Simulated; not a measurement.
# What PBE and CCSD(T) cost for MgHOI

MgHOI has 4 atoms, and is taken here as neutral and with spin multiplicity 1. A run at the CCSD(T)/def2-TZVPP level (127 basis functions) needed 12 s, on 2 threads of an Intel Xeon Platinum 8259CL (Cascade Lake).

Neighbour distances: Mg–I 2.53 Å, Mg–O 1.75 Å, O–H 0.95 Å. Single points, run with an electronic-structure code. Settings: def2-TZVPP (127 functions); core potential. Each run used 2 threads of an Intel Xeon Platinum 8259CL (Cascade Lake).

| Method | Energy (hartree) | Correlation energy (hartree) | HOMO–LUMO gap (eV) | Wall time | Notes |
| --- | --- | --- | --- | --- | --- |
| PBE-D4 | −573.54617 | – | – | 1.1 s |  |
| r²SCAN-D4 | −573.81883 | – | – | 2.1 s |  |
| B3LYP-D4 | −573.88540 | – | – | 2.2 s |  |
| PBE0-D4 | −573.59160 | – | 6.11 | 1.6 s |  |
| ωB97M-V | −573.71416 | – | – | 4.8 s |  |
| CCSD(T) | −572.80788 | −0.93168 | – | 12 s | 6 frozen orbitals |

On like hardware and at like settings, r²SCAN-D4 took about 1.8 times as long as PBE-D4, ωB97M-V about 4.2 times and CCSD(T) about 10 times.

The CCSD(T) run was launched with `dft run in.yaml --threads 2 --pin off --events-out ev --progress --plain --max-ram 4352MiB`.

Times are wall-clock times, each measured once on a shared host, where other jobs can slow it. The program was a development build of December 2026, and later builds may differ in speed. Unless noted, its times include a search for a lower state from other starts. The results hold for the settings shown, and need not be converged.
